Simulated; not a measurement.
The cost of calculations on V5H17O21

V5H17O21 has 43 atoms, and is taken here with a charge of +1 and with spin multiplicity 2. A run at the PBE0-D4/def2-SVP level (534 basis functions) needed 19 s, on one NVIDIA H100 GPU and 2 threads of an AMD EPYC 7R13 (Zen 3). Every run below took under a minute.

Neighbour distances: V–V 3.42 Å, V–O 1.60 to 1.89 Å, O–H 0.97 to 1.06 Å. No bond of normal length joins its 5 pieces, which come within 1.42 Å. Single points, computed with an electronic-structure code. Settings: def2-SVP (534 functions); unrestricted; no search from other starts; density fitting. Each one ran with one NVIDIA H100 GPU and 2 threads of an AMD EPYC 7R13 (Zen 3).

Method   Energy (hartree)  Wall time  Notes
PBE-D4   −6306.25164       11 s       started from an earlier run
PBE0-D4  −6305.90668       19 s

No cost ratio is given, since the runs differ in settings.

The PBE0-D4 run was launched with:
    dft run in.yaml --threads 2 --pin off --events-out ev --progress --plain --max-ram 22528MiB --backend cuda --devices 0, --max-vram 18GiB

Each time is the wall time of a single run on a shared host, where other jobs can slow it. Other jobs may have used the GPU too. The times of the program are those of a development build of December 2026. The results hold for the settings shown, and need not be converged.
